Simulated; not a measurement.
# Zr2S3: results and run times by method

The system is a crystal of composition Zr2S3. A run at the r²SCAN level (10 atoms, 8×10×4 k mesh) needed 4.0 min, on 1 thread of an AMD EPYC 9R45 (Zen 5).

Cell: 10 atoms, space group P2_1/m, edges of 5.229, 3.719 and 10.169 Å, angles of 90°, 100.2° and 90°, 19.47 Å³ per atom. Single points with forces, stress, bands on a path, DOS, Bader charges, populations and fields on a grid, computed with an electronic-structure code. Settings: an 8×10×4 k mesh; no spin polarisation. Each run used 1 thread of an AMD EPYC 9R45 (Zen 5).

| Method | Basis | Gap (eV) | Pressure (GPa) | Largest force (eV/Å) | Wall time |
| --- | --- | --- | --- | --- | --- |
| PBE | PAW, 420 eV | none | 0.0 | 0.007 | 2.8 min |
| PBEsol | PAW, 420 eV | none | −4.2 | 0.098 | 2.6 min |
| r²SCAN | PAW, 500 eV | none | −0.3 | 0.144 | 4.0 min |

No ratio to PBE is drawn for r²SCAN, since the runs differ in settings.

The r²SCAN run was launched with `dft run input.yaml --threads 1 --pin off --max-ram 2560MiB --backend cpu --events-out ev --progress --plain --runs-dir out`.

Times are wall-clock times, each measured once on a shared host, where other jobs can slow it. The program was a development build of December 2026, and later builds may differ in speed. The results hold for the settings shown, and need not be converged.
